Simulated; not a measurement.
# Timings for CH3ClFSi: r²SCAN, CCSD(T) and more

CH3ClFSi (SMILES C[Si-](F)Cl) has 7 atoms, and is taken here with a charge of −1 and with spin multiplicity 1. A run at the CCSD(T)/def2-SVPD level (118 basis functions) finished in 8.1 s, on 2 threads of an Arm Neoverse V2.

Neighbour distances: Si–Cl 2.28 Å, Si–F 1.72 Å, Si–C 1.94 Å, C–H 1.10 Å. Single points, computed with an electronic-structure code. Each one ran with 2 threads of an Arm Neoverse V2.

| Method | Basis | Energy (hartree) | Correlation energy (hartree) | HOMO–LUMO gap (eV) | Wall time | Notes |
| --- | --- | --- | --- | --- | --- | --- |
| PBE0 | def2-TZVPD (193 functions) | −889.26080 | – | 4.67 | 3.9 s | also forces |
| MP2 | def2-TZVPPD (227 functions) | −888.44558 | −0.75287 | – | 3.6 s | 12 frozen orbitals |
| CCSD(T) | def2-SVPD (118 functions) | −887.94072 | −0.66172 | – | 8.1 s | 12 frozen orbitals |

No ratio to PBE0/def2-TZVPD is drawn for MP2/def2-TZVPPD or CCSD(T)/def2-SVPD, since the runs differ in settings.

Another geometry was used too. Neighbour distances: Si–Cl 2.33 Å, Si–F 1.69 Å, Si–C 1.92 Å, C–H 1.09 Å. Single point, run with an electronic-structure code. Settings: def2-SVPD (118 functions); no search from other starts. r²SCAN-D4 took 1.6 s on 2 threads of an Arm Neoverse V2. Result: energy −889.14548 hartree.

The CCSD(T)/def2-SVPD run was launched with `dft run input.yaml --threads 2 --pin off --max-ram 4350MiB --events-out events.jsonl --progress --plain --runs-dir runs`.

Times are wall-clock times, each measured once on a host shared with other jobs, which makes it rough. The times of the program are those of a development build of December 2026. Unless noted, its times include a search for a lower state from other starts. The results hold for the settings shown, and need not be converged.
